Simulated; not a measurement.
What HF and r²SCAN cost for C4H6AlFO2

C4H6AlFO2 (SMILES FCC1=CC=[O+][AlH2-][O]1) has 14 atoms, and is taken here as neutral and with spin multiplicity 1. A run at the r²SCAN-D4/def2-SVP level (146 basis functions) needed 1.9 s, on 4 threads of an Arm Neoverse V1. Every run below took under ten seconds.

Neighbour distances include: Al–O 1.82 Å, C–F 1.36 Å, C–O 1.27 Å, C–C 1.39 to 1.51 Å. Single points, run with an electronic-structure code. Each one ran with 4 threads of an Arm Neoverse V1.

Method     Basis                     Energy (hartree)  Wall time  Notes
r²SCAN-D4  def2-SVP (146 functions)  −648.20454        1.9 s      no search from other starts
HF         STO-3G (50 functions)     −637.91305        0.22 s

No ratio is drawn from the two times, since the runs differ in settings.

The r²SCAN-D4/def2-SVP run was launched with:
    dft run input.yaml --threads 4 --pin off --max-ram 7830MiB --events-out events.jsonl --progress --plain --runs-dir runs

Each time is the wall time of a single run on a shared host, where other jobs can slow it. The times of the program are those of a development build of December 2026. Unless noted, its times include a search for a lower state from other starts. Results belong to these settings; their convergence is not shown here.
